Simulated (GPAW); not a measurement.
# Sn4Te3 at 2 levels of theory: results, times and hardware

The system is a slab of composition Sn4Te3. A run at the r²SCAN level (7 atoms, 7×7×1 k mesh) finished in 14 min in GPAW, on 1 thread of an Arm Neoverse V1.

Cell: 7 atoms, edges of 4.464, 4.464 and 25.934 Å, angles of 90°, 90° and 120°. Single points with forces, computed with GPAW 26.7.0. Settings: plane waves to 450 eV with PAW; a 7×7×1 k mesh; no spin polarisation. Each run used 1 thread of an Arm Neoverse V1.

| Method | Gap (eV) | Largest force (eV/Å) | Wall time |
| --- | --- | --- | --- |
| PBE | none | 0.514 | 4.5 min |
| r²SCAN | none | 0.544 | 14 min |

With matching settings and hardware, r²SCAN took about 3.2 times as long as PBE. The forces show that the atoms are well away from equilibrium.

The r²SCAN run was launched with `OMP_NUM_THREADS=1 python run.py`.

Times are wall-clock times, each measured once on a shared host, where other jobs can slow it. The results hold for the settings shown, and need not be converged.
